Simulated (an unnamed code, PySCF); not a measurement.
# How long does CCSD(T) take for C3H6O5S?

C3H6O5S (SMILES CS(=O)(=O)OCC(=O)O) has 15 atoms, and is taken here as neutral and with spin multiplicity 1. A run at the CCSD(T)/def2-SVP level (160 basis functions) finished in 74 s in the unnamed code, on 4 threads of an Arm Neoverse V2.

Neighbour distances include: S–O 1.47 to 1.69 Å, C–S 1.79 Å, C–O 1.21 to 1.42 Å, C–C 1.52 Å. Single points, computed with the unnamed code. Each one ran with 4 threads of an Arm Neoverse V2.

| Method | Basis | Energy (hartree) | Correlation energy (hartree) | Wall time | Notes |
| --- | --- | --- | --- | --- | --- |
| MP2 | def2-TZVPP (374 functions) | −890.99950 | −1.87015 | 14 s | 13 frozen orbitals |
| CCSD(T) | def2-SVP (160 functions) | −889.90211 | −1.56519 | 74 s | 13 frozen orbitals |

No cost ratio is given, since the runs differ in settings.

Another geometry was used too. Neighbour distances include: S–O 1.42 to 1.63 Å, C–S 1.80 Å, C–O 1.20 to 1.40 Å, C–C 1.52 Å. TDDFT calculation with polarisability, run with PySCF 2.14.0 (with in-house routines). Settings: def2-SVPD (250 functions); density fitting; PBE0 (6 singlets and 2 triplets). Result: lowest singlet excitation 5.89 eV, HOMO–LUMO gap 8.14 eV.

Another geometry was used too. Neighbour distances include: S–O 1.42 to 1.63 Å, C–S 1.80 Å, C–O 1.20 to 1.40 Å, C–C 1.53 Å. Single point, computed with the unnamed code. Settings: def2-SVP (160 functions); no search from other starts. r²SCAN-D4 took 2.1 s on 4 threads of an Arm Neoverse V2. Result: energy −891.41136 hartree.

The CCSD(T)/def2-SVP run was launched with `dft run input.yaml --threads 4 --pin off --max-ram 7830MiB --events-out events.jsonl --progress --plain --runs-dir runs`.

Each time is the wall time of a single run on a shared host, where other jobs can slow it. The unnamed code was a development build of December 2026, and later builds may differ in speed. Unless noted, its times include a search for a lower state from other starts. Results belong to these settings; their convergence is not shown here.
